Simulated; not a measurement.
# What r²SCAN and CCSD(T) cost for C3H11NTi

C3H11NTi has 16 atoms, and is taken here as neutral and with spin multiplicity 1. A run at the CCSD(T)/def2-SVP level (142 basis functions) took 60 s, on 2 threads of an Arm Neoverse V2. Every run below took under five minutes.

Neighbour distances include: Ti–N 1.84 Å, Ti–C 2.04 to 2.74 Å, C–N 1.44 Å, Ti–H 1.71 to 1.72 Å. Single points, run with an electronic-structure code. Each run used 2 threads of an Arm Neoverse V2.
- MP2 (def2-TZVPP, 342 functions; 9 frozen orbitals): 17 s; energy −1024.06311 hartree, correlation energy −1.19670 hartree
- CCSD(T) (def2-SVP, 142 functions; 9 frozen orbitals): 60 s; energy −1023.58569 hartree, correlation energy −1.03468 hartree

No cost ratio is given, since the runs differ in settings.

Another geometry was used too. Neighbour distances include: Ti–N 1.85 Å, Ti–C 2.12 to 2.79 Å, C–N 1.45 Å, Ti–H 1.68 Å. Single point, computed with an electronic-structure code. Settings: def2-SVP (142 functions); no search from other starts. r²SCAN-D4 took 4.2 s on 2 threads of an Arm Neoverse V2. Result: energy −1024.73942 hartree, HOMO–LUMO gap 3.07 eV.

The CCSD(T)/def2-SVP run was launched with `dft run input.yaml --threads 2 --pin off --max-ram 6090MiB --events-out events.jsonl --progress --plain --runs-dir runs`.

Each time is the wall time of a single run on a host shared with other jobs, which makes it rough. The program was a development build of December 2026, and later builds may differ in speed. Unless noted, its times include a search for a lower state from other starts. Results belong to these settings; their convergence is not shown here.
